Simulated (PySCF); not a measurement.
# How long does PBE0 take for C6H12FN?

C6H12FN (SMILES [H]N=C(C)C(C)(C)CF) has 20 atoms, and is taken here as neutral and with spin multiplicity 1. An NMR calculation at the PBE0/pcSseg-1 level (196 basis functions) needed 30 s in PySCF, on 1 thread of an Arm Neoverse V1.

Neighbour distances include: C–F 1.38 Å, C–N 1.26 Å, C–C 1.50 to 1.54 Å, N–H 1.02 Å. NMR calculations with field gradients, computed with PySCF 2.14.0 (with in-house routines). Settings: pcSseg-1 (196 functions); density fitting.

| Method | Mean C shielding (ppm) | Mean H shielding (ppm) | HOMO–LUMO gap (eV) | Wall time | Hardware | Notes |
| --- | --- | --- | --- | --- | --- | --- |
| LDA | 112.2 | 28.44 | 4.77 | 20 s | 1 thread, Arm Neoverse V1 | continuum solvent, chloroform; also a triplet excitation |
| CAM-B3LYP | 117.0 | 29.08 | 10.14 | 45 s | 1 thread, Arm Neoverse V2 | also fields on a grid |
| PBE0 | 119.9 | 29.01 | 7.48 | 30 s | 1 thread, Arm Neoverse V1 |  |

No ratio to LDA is drawn for CAM-B3LYP or PBE0, since the runs differ in hardware or settings.

Times are wall-clock times, each measured once on a shared host, where other jobs can slow it. The results hold for the settings shown, and need not be converged.
